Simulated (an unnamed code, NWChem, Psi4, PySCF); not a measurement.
# PH4 at 18 levels of theory: results, times and hardware

PH4 has 5 atoms, and is taken here with a charge of +1 and with spin multiplicity 1. A run at the CCSD(T)/def2-QZVPP level (190 basis functions) finished in 11 s in the unnamed code, on 1 thread of an Arm Neoverse V2.

Neighbour distances: P–H 1.40 Å. The geometry need not be a minimum. Single points, run with the unnamed code.

| Method | Basis | Energy (hartree) | Correlation energy (hartree) | HOMO–LUMO gap (eV) | Wall time | Hardware | Notes |
| --- | --- | --- | --- | --- | --- | --- | --- |
| PBE | 6-31G (21 functions) | −343.21566 | – | 11.75 | 0.33 s | 1 thread, Arm Neoverse V1 |  |
| r²SCAN | 6-31G (21 functions) | −343.35326 | – | – | 0.82 s | 1 thread, Arm Neoverse V1 |  |
| HF | cc-pVDZ (38 functions) | −342.78523 | – | 20.77 | 0.15 s | 1 thread, Arm Neoverse V1 |  |
| B3LYP | 6-31G (21 functions) | −343.40537 | – | – | 0.36 s | 1 thread, Arm Neoverse V1 |  |
| PBE0 | 6-31G (21 functions) | −343.24646 | – | 14.11 | 0.37 s | 1 thread, Arm Neoverse V1 |  |
| ωB97M-V | 6-31G (21 functions) | −343.34099 | – | 18.29 | 1.5 s | 1 thread, Arm Neoverse V1 |  |
| B2PLYP | 6-31G (21 functions) | −343.21104 | – | – | 0.48 s | 1 thread, Arm Neoverse V1 | 5 frozen orbitals |
| MP2 | 6-31G (21 functions) | −342.76753 | −0.07077 | – | 1.0 s | 1 thread, Arm Neoverse V1 | no frozen orbitals; unrestricted |
| RPA@PBE | 6-31G (21 functions) | −342.83647 | −0.14595 | – | 0.48 s | 1 thread, Arm Neoverse V1 | 5 frozen orbitals |
| MRCISD+Q(2,2) | 6-31G (21 functions) | −342.78947 | – | – | 0.37 s | 1 thread, Arm Neoverse V1 | frozen core |
| SC-NEVPT2(2,2) | 6-31G (21 functions) | −342.76803 | – | – | 0.27 s | 1 thread, Arm Neoverse V1 | frozen core |
| CCSD(T) | 6-31G (21 functions) | −342.78878 | −0.09202 | – | 0.18 s | 1 thread, Arm Neoverse V1 | 5 frozen orbitals |
| CCSD(T) | def2-QZVPP (190 functions) | −343.01899 | −0.20454 | – | 11 s | 1 thread, Arm Neoverse V2 | 5 frozen orbitals |
| BCCD(T) | 6-31G (21 functions) | −342.78878 | −0.09203 | – | 0.24 s | 1 thread, Arm Neoverse V1 | 5 frozen orbitals |
| CCSDT | 6-31G (21 functions) | −342.78900 | −0.09224 | – | 0.63 s | 1 thread, Arm Neoverse V1 | 5 frozen orbitals; also forces |
| CCSDT(Q) | 6-31G (21 functions) | −342.78903 | −0.09227 | – | 0.49 s | 1 thread, Arm Neoverse V1 | 5 frozen orbitals |
| CCSDTQ | 6-31G (21 functions) | −342.78903 | −0.09227 | – | 2.1 s | 1 thread, Arm Neoverse V1 | 5 frozen orbitals |
| full CI | 6-31G (21 functions) | −342.78903 | – | – | 3.1 s | 1 thread, Arm Neoverse V1 | 5 frozen orbitals |

At the same numerical settings on the same kind of machine, full CI/6-31G took about 1.5 times as long as CCSDTQ/6-31G. CCSDTQ/6-31G lies 0.25 millihartree below CCSD(T)/6-31G.

Another geometry was used too. Neighbour distances: P–H 1.38 Å. Single points, computed with PySCF 2.14.0. Settings: STO-6G (13 functions). Hardware for each run: 1 thread of an Arm Neoverse V1.

| Method | Energy (hartree) | Correlation energy (hartree) | HOMO–LUMO gap (eV) | Notes |
| --- | --- | --- | --- | --- |
| PBE | −342.11881 | – | 15.51 |  |
| r²SCAN | −342.28220 | – | 16.40 |  |
| PBE0 | −342.16868 | – | 18.52 |  |
| B2PLYP | −342.13348 | – | – | 5 frozen orbitals |
| MP2 | −341.70992 | −0.04711 | – | 5 frozen orbitals |
| CISD | −341.73114 | −0.06833 | – | 5 frozen orbitals |
| CCSD(T) | −341.73370 | −0.07089 | – | 5 frozen orbitals |
| CCSDT(Q) | −341.73384 | −0.07103 | – | 5 frozen orbitals |

No ratio to PBE is drawn for the higher levels, because of a very short run. CCSDT(Q) lies 0.14 millihartree below CCSD(T).

The geometry is the same as just above. Single points with forces, computed with NWChem 7.3.0. Each one ran with 1 thread of an AMD EPYC 7R13 (Zen 3).

| Method | Basis | Energy (hartree) | Correlation energy (hartree) | HOMO–LUMO gap (eV) | Notes |
| --- | --- | --- | --- | --- | --- |
| PBE | def2-TZVP | −343.28439 | – | – |  |
| B3LYP | 6-31G** (38 functions) | −343.45011 | – | 13.18 |  |
| MP2 | aug-cc-pVDZ (63 functions) | −342.91795 | −0.13155 | – | 5 frozen orbitals |

No ratio to PBE/def2-TZVP is drawn for B3LYP/6-31G** or MP2/aug-cc-pVDZ, since the runs differ in settings.

The geometry is the same as just above. Single points, computed with Psi4 1.11.

| Method | Basis | Energy (hartree) | Correlation energy (hartree) | HOMO–LUMO gap (eV) | Hardware | Notes |
| --- | --- | --- | --- | --- | --- | --- |
| PBE | def2-TZVP (61 functions) | −343.28439 | – | 10.84 | 1 thread, Intel Xeon 6975P-C (Granite Rapids) | also forces |
| B3LYP | 6-31G** (38 functions) | −343.45011 | – | 13.18 | 1 thread, Intel Xeon 6975P-C (Granite Rapids) | also forces |
| MP2 | 6-311G(2df,2pd) (94 functions) | −342.95989 | −0.15730 | – | 1 thread, Intel Xeon 6975P-C (Granite Rapids) | 5 frozen orbitals; Cholesky decomposition; density fitting for correlation |
| CCSD(T) | pcseg-1 (38 functions) | −342.91349 | −0.15152 | – | 1 thread, Intel Xeon Platinum 8259CL (Cascade Lake) | 5 frozen orbitals; density fitting; density fitting for correlation; also forces |

No ratio to PBE/def2-TZVP is drawn for B3LYP/6-31G**, MP2/6-311G(2df,2pd) or CCSD(T)/pcseg-1, since the runs differ in hardware or settings. A busy host probably lengthened the run of CCSD(T)/pcseg-1.

The CCSD(T)/def2-QZVPP run was launched with `dft run in.yaml --threads 1 --pin off --events-out ev --progress --plain --max-ram 2393MiB`.

Times are wall-clock times, each measured once on a shared host, where other jobs can slow it. The times of the unnamed code are those of a development build of December 2026. Unless noted, its times include a search for a lower state from other starts. The results hold for the settings shown, and need not be converged.
